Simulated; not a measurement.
# How long does CCSD(T) take for C4H3?

C4H3 (SMILES [CH2-]C1=C=C1) has 7 atoms, and is taken here with a charge of −1 and with spin multiplicity 1. A run at the CCSD(T)/def2-TZVPPD level (199 basis functions) needed 62 s, on 2 threads of an Arm Neoverse V1.

Neighbour distances: C–C 1.35 to 1.48 Å, C–H 1.09 Å. Single points, computed with an electronic-structure code. Settings: def2-TZVPPD (199 functions). Each run used 2 threads of an Arm Neoverse V1.

| Method | Energy (hartree) | Correlation energy (hartree) | HOMO–LUMO gap (eV) | Wall time | Notes |
| --- | --- | --- | --- | --- | --- |
| PBE-D4 | −153.95926 | – | – | 2.3 s |  |
| r²SCAN-D4 | −154.06132 | – | – | 4.2 s |  |
| B3LYP-D4 | −154.17043 | – | – | 3.0 s |  |
| PBE0-D4 | −153.96808 | – | 4.66 | 2.8 s |  |
| ωB97M-V | −154.09326 | – | – | 11 s |  |
| CCSD(T) | −153.80627 | −0.68397 | – | 62 s | 4 frozen orbitals |

On like hardware and at like settings, r²SCAN-D4 took about 1.8 times as long as PBE-D4, ωB97M-V about 4.7 times and CCSD(T) about 27 times.

The CCSD(T) run was launched with `dft run in.yaml --threads 2 --pin off --events-out ev --progress --plain --max-ram 4352MiB`.

Each time is the wall time of a single run on a host shared with other jobs, which makes it rough. The program was a development build of December 2026, and later builds may differ in speed. Unless noted, its times include a search for a lower state from other starts. The results hold for the settings shown, and need not be converged.
